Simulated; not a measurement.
# Timings for BAs: PBE, CCSDT(Q) and more

BAs has 2 atoms, and is taken here with a charge of −1 and with spin multiplicity 4, which need not be its ground state. A run at the CCSDT(Q)/aug-cc-pVDZ level (59 basis functions) finished in 2.8 min, on 1 thread of an AMD EPYC. Every run below took under five minutes.

Neighbour distances: B–As 1.80 Å. Single points, run with an electronic-structure code. Hardware for each run: 1 thread of an AMD EPYC.

| Method | Basis | Energy (hartree) | Correlation energy (hartree) | Wall time | Notes |
| --- | --- | --- | --- | --- | --- |
| BLYP | aug-cc-pVDZ (59 functions) | −2260.58458 | – | 22 s | unrestricted |
| PBE | aug-cc-pVDZ (59 functions) | −2260.17323 | – | 17 s | unrestricted |
| r²SCAN | aug-cc-pVDZ (59 functions) | −2260.52683 | – | 29 s | unrestricted; also forces |
| HF | aug-cc-pVDZ (59 functions) | −2258.73123 | – | 19 s | unrestricted |
| B3LYP | aug-cc-pVDZ (59 functions) | −2260.59064 | – | 25 s | unrestricted |
| PBE0 | aug-cc-pVDZ (59 functions) | −2260.24189 | – | 21 s | unrestricted; also forces |
| r²SCANh | aug-cc-pVDZ (59 functions) | −2260.52136 | – | 44 s | unrestricted |
| B2PLYP | aug-cc-pVDZ (59 functions) | −2260.09511 | – | 10 s | 15 frozen orbitals; unrestricted |
| MP2 | def2-SVPD (58 functions) | −2258.58901 | −0.14492 | 18 s | 15 frozen orbitals; restricted open-shell |
| RPA@PBE | aug-cc-pVDZ (59 functions) | −2258.98526 | −0.28036 | 20 s | 15 frozen orbitals; unrestricted |
| CCSD(T) | aug-cc-pVDZ (59 functions) | −2258.90598 | −0.18122 | 77 s | 15 frozen orbitals; restricted open-shell; also forces |
| CCSDT(Q) | aug-cc-pVDZ (59 functions) | −2258.91579 | −0.18456 | 2.8 min | 15 frozen orbitals; unrestricted |

No ratio to PBE/aug-cc-pVDZ is drawn for the higher levels, because of different settings or searches for a lower state. The highest filled level lies above zero in at least one run, where the extra charge is then held only by the finite basis. The T1 diagnostic reaches 0.047, so coupled cluster is less dependable here than usual.

The CCSDT(Q)/aug-cc-pVDZ run was launched with `dft run in.yaml --threads 1 --pin off --events-out ev --progress --plain --max-ram 2393MiB`.

Times are wall-clock times, each measured once on a host shared with other jobs, which makes it rough. The program was a development build of December 2026, and later builds may differ in speed. Unless noted, its times include a search for a lower state from other starts. Results belong to these settings; their convergence is not shown here.
